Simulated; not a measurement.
Timings for C6H7N2S: r²SCAN, CCSD(T) and more

C6H7N2S (SMILES N#CCC[n+]1ccsc1) has 16 atoms, and is taken here with a charge of +1 and with spin multiplicity 1. A run at the CCSD(T)/def2-SVP level (165 basis functions) took 74 s, on 4 threads of an Arm Neoverse V1. Every run below took under five minutes.

Neighbour distances: C–S 1.70 to 1.73 Å, C–N 1.17 to 1.48 Å, C–C 1.37 to 1.54 Å, C–H 1.10 to 1.11 Å. Single points, computed with an electronic-structure code. Each run used 4 threads of an Arm Neoverse V1.

Method   Basis                       Energy (hartree)  Correlation energy (hartree)  Wall time  Notes
MP2      def2-TZVPP (388 functions)  −739.11019        −1.51548                      18 s       13 frozen orbitals
CCSD(T)  def2-SVP (165 functions)    −738.42254        −1.35110                      74 s       13 frozen orbitals

No ratio is drawn from the two times, since the runs differ in settings.

Another geometry was used too. Neighbour distances: C–S 1.68 to 1.72 Å, C–N 1.14 to 1.45 Å, C–C 1.35 to 1.54 Å, C–H 1.07 to 1.09 Å. Single point, run with an electronic-structure code. Settings: def2-SVP (165 functions); no search from other starts. r²SCAN-D4 took 2.7 s on 4 threads of an Arm Neoverse V1. Result: energy −739.66831 hartree.

The CCSD(T)/def2-SVP run was launched with:
    dft run input.yaml --threads 4 --pin off --max-ram 7830MiB --events-out events.jsonl --progress --plain --runs-dir runs

Times are wall-clock times, each measured once on a shared host, where other jobs can slow it. The times of the program are those of a development build of December 2026. Unless noted, its times include a search for a lower state from other starts. The results hold for the settings shown, and need not be converged.
